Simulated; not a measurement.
# How long does HSE06 take for GaB17N18?

The system is a supercell of composition GaB17N18 with a charge of −1 per cell. A run at the HSE06 level (36 atoms, 1×1×1 shifted k mesh) needed 18 s, on 8 threads of an Intel Xeon 6975P-C (Granite Rapids), building on an earlier run.

Cell: 36 atoms, edges of 7.465, 7.465 and 6.495 Å, angles of 90°, 90° and 120°, 8.71 Å³ per atom. Single points with forces, run with an electronic-structure code. Settings: a 1×1×1 shifted k mesh; spin-polarised; total moment held.

| Method | Basis | Gap (eV) | Largest force (eV/Å) | Net moment (μB) | Wall time | Hardware | Notes |
| --- | --- | --- | --- | --- | --- | --- | --- |
| PBE | PAW (an earlier set), 550 eV | 0.64 | 0.015 | 1.00 | 2.6 s | 8 threads, Intel Xeon 6975P-C (Granite Rapids) |  |
| r²SCAN | PAW (an earlier set), 500 eV | 1.16 | 0.480 | 1.00 | 4.1 s | 8 threads, Intel Xeon 6975P-C (Granite Rapids) |  |
| HSE06 | PAW (an earlier set), 420 eV | 1.79 | 0.544 | 1.00 | 18 s | 8 threads, Intel Xeon 6975P-C (Granite Rapids) | started from an earlier run; also populations, field gradients and analysis of states |
| HSE06 | PAW (an earlier set), 420 eV | 1.79 | 0.544 | 1.00 | 27 s | 1 × NVIDIA H100 + 2 threads, AMD EPYC 7R13 (Zen 3) | started from an earlier run; also populations, field gradients and analysis of states |

No ratio to PBE is drawn for r²SCAN, HSE06 (CPU) or HSE06 (GPU), since the runs differ in hardware or settings.

The HSE06 (CPU) run was launched with `dft run input.yaml --threads 8 --pin off --max-ram 18841MiB --backend cpu --events-out ev --progress --plain --runs-dir out`.

Each time is the wall time of a single run on a shared host, where other jobs can slow it. Other jobs may have used the GPU too. The times of the program are those of a development build of December 2026. With spin, its times can include a search for a lower state. Gaps lie between the cell's highest filled and lowest empty level on the k mesh. The 1×1×1 mesh is coarse, and a denser one would cost more. Results belong to these settings; their convergence is not shown here.
